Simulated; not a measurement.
C4H10Si: results and run times by method

C4H10Si (SMILES CC=C(C)[SiH3]) has 15 atoms, and is taken here as neutral and with spin multiplicity 1. A run at the CCSD(T)/def2-TZVPP level (306 basis functions) finished in 4.5 min, on 4 threads of an Intel Xeon Platinum 8488C (Sapphire Rapids). Every run below took under five minutes.

Neighbour distances: Si–C 1.86 Å, C–C 1.34 to 1.50 Å, Si–H 1.49 Å, C–H 1.09 Å. Single points, computed with an electronic-structure code. Each run used 4 threads of an Intel Xeon Platinum 8488C (Sapphire Rapids).

Method     Basis                       Energy (hartree)  Correlation energy (hartree)  HOMO–LUMO gap (eV)  Dipole (D)  Wall time  Notes
LDA        def2-TZVPP (306 functions)  −445.29863        –                             5.11                –           1.1 s
BLYP-D4    def2-TZVPP (306 functions)  −447.90684        –                             5.17                –           1.6 s
B97M-V     def2-TZVPP (306 functions)  −447.91318        –                             5.64                –           4.7 s
r²SCAN-D4  def2-TZVPP (306 functions)  −447.85358        –                             5.57                1.37        2.8 s      also forces
BHLYP-D4   def2-TZVPP (306 functions)  −447.89225        –                             9.35                –           2.3 s
HSE06-D4   def2-TZVPP (306 functions)  −447.64943        –                             6.48                –           2.5 s
PBE0-D4    def2-TZVPP (306 functions)  −447.66706        –                             7.26                –           2.2 s
PBE-QIDH   def2-TZVPP (306 functions)  −447.55057        –                             –                   –           4.8 s      9 frozen orbitals
MP2        def2-QZVPP (598 functions)  −447.15127        −0.85975                      –                   –           22 s       9 frozen orbitals
RPA@PBE    def2-TZVPP (306 functions)  −447.62439        −1.40480                      –                   –           4.0 s      9 frozen orbitals
CCSD(T)    def2-TZVPP (306 functions)  −447.18006        −0.90486                      –                   –           4.5 min    9 frozen orbitals

At the same numerical settings on the same kind of machine, PBE-QIDH/def2-TZVPP took about 4.3 times as long as LDA/def2-TZVPP, RPA@PBE/def2-TZVPP about 3.6 times and CCSD(T)/def2-TZVPP about 240 times. No ratio to LDA/def2-TZVPP is drawn for r²SCAN-D4/def2-TZVPP or MP2/def2-QZVPP, since the runs differ in settings.

The CCSD(T)/def2-TZVPP run was launched with:
    dft run in.yaml --threads 4 --pin off --events-out ev --progress --plain --max-ram 10444MiB

Times are wall-clock times, each measured once on a host shared with other jobs, which makes it rough. The times of the program are those of a development build of December 2026. Unless noted, its times include a search for a lower state from other starts. The results hold for the settings shown, and need not be converged.
